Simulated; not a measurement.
# What r²SCAN and CCSD(T) cost for C4H9BN2O

C4H9BN2O (SMILES CC1CN(C=O)BN1) has 17 atoms, and is taken here as neutral and with spin multiplicity 1. A run at the CCSD(T)/def2-SVP level (157 basis functions) finished in 60 s, on 4 threads of an Arm Neoverse V1. Every run below took under five minutes.

Neighbour distances include: C–O 1.21 Å, C–N 1.37 to 1.47 Å, C–C 1.52 to 1.55 Å, B–N 1.40 to 1.45 Å. Single points, computed with an electronic-structure code. Each run used 4 threads of an Arm Neoverse V1.

| Method | Basis | Energy (hartree) | Correlation energy (hartree) | Wall time | Notes |
| --- | --- | --- | --- | --- | --- |
| MP2 | def2-TZVPP (374 functions) | −366.78929 | −1.40213 | 12 s | 8 frozen orbitals |
| CCSD(T) | def2-SVP (157 functions) | −366.21812 | −1.24190 | 60 s | 8 frozen orbitals |

No cost ratio is given, since the runs differ in settings.

Another geometry was used too. Neighbour distances include: C–O 1.21 Å, C–N 1.35 to 1.46 Å, C–C 1.53 to 1.54 Å, B–N 1.38 to 1.45 Å. Single point, computed with an electronic-structure code. Settings: def2-SVP (157 functions); no search from other starts. r²SCAN-D4 took 2.1 s on 4 threads of an Arm Neoverse V1. Result: energy −367.02055 hartree.

The CCSD(T)/def2-SVP run was launched with `dft run input.yaml --threads 4 --pin off --max-ram 7830MiB --events-out events.jsonl --progress --plain --runs-dir runs`.

Times are wall-clock times, each measured once on a shared host, where other jobs can slow it. The program was a development build of December 2026, and later builds may differ in speed. Unless noted, its times include a search for a lower state from other starts. The results hold for the settings shown, and need not be converged.
